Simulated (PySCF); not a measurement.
# Timings for C3H4BF3O: B97-D and PBE0

C3H4BF3O (SMILES COBC(F)=C(F)F) has 12 atoms, and is taken here as neutral and with spin multiplicity 1. An NMR calculation at the PBE0/pcSseg-1 level (156 basis functions) needed 13 s in PySCF, on 1 thread of an Arm Neoverse V2. Every run below took under a minute.

Neighbour distances include: C–F 1.32 to 1.36 Å, C–O 1.41 Å, B–O 1.32 Å, C–C 1.33 Å. NMR calculations with field gradients, run with PySCF 2.14.0 (with in-house routines). Settings: density fitting. Each one ran with 1 thread of an Arm Neoverse V2.

| Method | Basis | Mean C shielding (ppm) | Mean H shielding (ppm) | HOMO–LUMO gap (eV) | Wall time | Notes |
| --- | --- | --- | --- | --- | --- | --- |
| B97-D | aug-cc-pVDZ (220 functions) | 75.5 | 27.28 | 4.11 | 37 s | also a triplet excitation |
| PBE0 | pcSseg-1 (156 functions) | 60.2 | 27.11 | 6.23 | 13 s |  |

No cost ratio is given, since the runs differ in settings.

Times are wall-clock times, each measured once on a shared host, where other jobs can slow it. Results belong to these settings; their convergence is not shown here.
